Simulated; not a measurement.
# The cost of calculations on GaSi2H3

GaSi2H3 (SMILES [SiH2]=[Si-][GaH+]) has 6 atoms, and is taken here as neutral and with spin multiplicity 1. A run at the r²SCAN-D4/def2-SVP level (83 basis functions) needed 5.4 s, on 1 thread of an AMD EPYC (Zen 3). Every run below took under ten seconds.

Neighbour distances: Ga–Si 2.48 Å, Si–Si 2.24 Å, Ga–H 1.87 Å, Si–H 1.48 Å. Single points, run with an electronic-structure code. Hardware for each run: 1 thread of an AMD EPYC (Zen 3).

| Method | Basis | Energy (hartree) | HOMO–LUMO gap (eV) | Wall time | Notes |
| --- | --- | --- | --- | --- | --- |
| r²SCAN-D4 | def2-SVP (83 functions) | −2505.06084 | 2.38 | 5.4 s | no search from other starts |
| HF | STO-3G (39 functions) | −2473.59117 | – | 6.0 s |  |

No ratio is drawn from the two times, since the runs differ in settings.

The r²SCAN-D4/def2-SVP run was launched with `dft run input.yaml --threads 1 --pin off --max-ram 2610MiB --events-out events.jsonl --progress --plain --runs-dir runs`.

Times are wall-clock times, each measured once on a host shared with other jobs, which makes it rough. The times of the program are those of a development build of December 2026. Unless noted, its times include a search for a lower state from other starts. Results belong to these settings; their convergence is not shown here.
